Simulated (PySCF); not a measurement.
# AsH3O3 at 9 levels of theory: results, times and hardware

AsH3O3 has 7 atoms, and is taken here as neutral and with spin multiplicity 1. A run at the CCSD(T)/def2-TZVPP level (183 basis functions) finished in 6.1 min in PySCF, on 4 threads of an Intel Xeon Platinum 8375C (Ice Lake). Every run below took under ten minutes.

Neighbour distances: As–O 1.78 Å, O–H 0.96 Å. Single points, computed with PySCF 2.14.0. Settings: def2-TZVPP (183 functions); density fitting. Each run used 2 threads of an Intel Xeon at 2.5 GHz (Skylake/Cascade Lake).

| Method | Energy (hartree) | HOMO–LUMO gap (eV) | Dipole (D) | Wall time | Notes |
| --- | --- | --- | --- | --- | --- |
| PBE-D4 | −2462.95152 | 5.82 | 1.48 | 27 s |  |
| SVWN5 | −2458.64091 | 5.79 | 1.56 | 20 s |  |
| r²SCAN-D4 | −2463.39782 | 6.39 | 1.58 | 41 s |  |
| B3LYP-D4 | −2463.56371 | 7.62 | 1.39 | 20 s |  |
| PBE0-D4 | −2463.00542 | 8.10 | 1.50 | 21 s |  |
| ωB97M-V | −2463.32687 | 12.32 | 1.41 | 93 s |  |
| PBE-QIDH | −2462.60436 | – | – | 21 s | 17 frozen orbitals |

At the same numerical settings on the same kind of machine, r²SCAN-D4 took about 1.5 times as long as PBE-D4, ωB97M-V about 3.4 times and PBE-QIDH about 0.78 times. A ratio under one can come from fewer iterations or a quieter host.

Another geometry was used too. Neighbour distances: As–O 1.78 Å, O–H 0.96 to 0.97 Å. Single points, run with PySCF 2.14.0. Settings: def2-TZVPP (183 functions); density fitting. Hardware for each run: 4 threads of an Intel Xeon Platinum 8375C (Ice Lake).

| Method | Energy (hartree) | Correlation energy (hartree) | Wall time | Notes |
| --- | --- | --- | --- | --- |
| MP2 | −2461.68404 | −0.99342 | 2.2 s | 12 frozen orbitals |
| CCSD(T) | −2461.72396 | −1.03333 | 6.1 min | 12 frozen orbitals |

No cost ratio is given, because of a very short run. MP2 gives 96 % of the correlation energy of CCSD(T).

The CCSD(T) run was launched with `python input.py`.

Each time is the wall time of a single run on a shared host, where other jobs can slow it. Results belong to these settings; their convergence is not shown here.
